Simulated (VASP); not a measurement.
# How long does r²SCAN take for CsFeF3?

The system is a crystal of composition CsFeF3. A run at the r²SCAN+U level (5 atoms, 4×4×4 k mesh) needed 2.7 min in VASP, with 1 MPI rank on an Intel Xeon.

Cell: 5 atoms, space group Pm-3m, edges of 4.312 Å, angles of 90°, 16.03 Å³ per atom. Single points with populations, computed with VASP 6.6.1. Settings: spin-polarised.
- LDA (plane waves to 600 eV with PAW (Cs_sv, F, Fe); 6×6×6 mesh): 59 s with 1 MPI rank on an AMD EPYC (Zen 5); no gap, pressure −8.2 GPa, net moment 4.00 μB
- PBE (plane waves to 600 eV with PAW (Cs_sv, F, Fe); 6×6×6 mesh): 66 s with 1 MPI rank on an Intel Xeon Platinum 8375C (Ice Lake); no gap, pressure −0.2 GPa, net moment 4.00 μB
- r²SCAN+U (plane waves to 660 eV with PAW (Cs_sv, F, Fe); 4×4×4 mesh; U = 2 eV on Fe; also fields on a grid): 2.7 min with 1 MPI rank on an Intel Xeon; no gap, pressure −3.1 GPa, net moment 4.00 μB

No ratio to PBE is drawn for r²SCAN+U, since the runs differ in hardware and settings. The time of r²SCAN+U includes a first step with PBE, which took 58 s.

Starting cell: 5 atoms, space group Pm-3m, edges of 4.128 Å, angles of 90°, 14.06 Å³ per atom. Relaxation of cell and atoms, run with VASP 6.6.1. Further output: populations. Settings: plane waves to 660 eV with PAW (Cs_sv, F, Fe); a 4×4×4 k mesh; spin-polarised. r²SCAN took 8.6 min with 1 MPI rank on an AMD EPYC (Zen 5). Result: relaxed volume 15.32 Å³/atom, no gap, net moment 4.00 μB.

The time of r²SCAN includes a first relaxation with PBE, which took 84 s.

Each step of the r²SCAN+U run was launched with `mpirun -np 1 vasp_std > vasp.out`.

Each time is the wall time of a single run on a host shared with other jobs, which makes it rough. The results hold for the settings shown, and need not be converged.
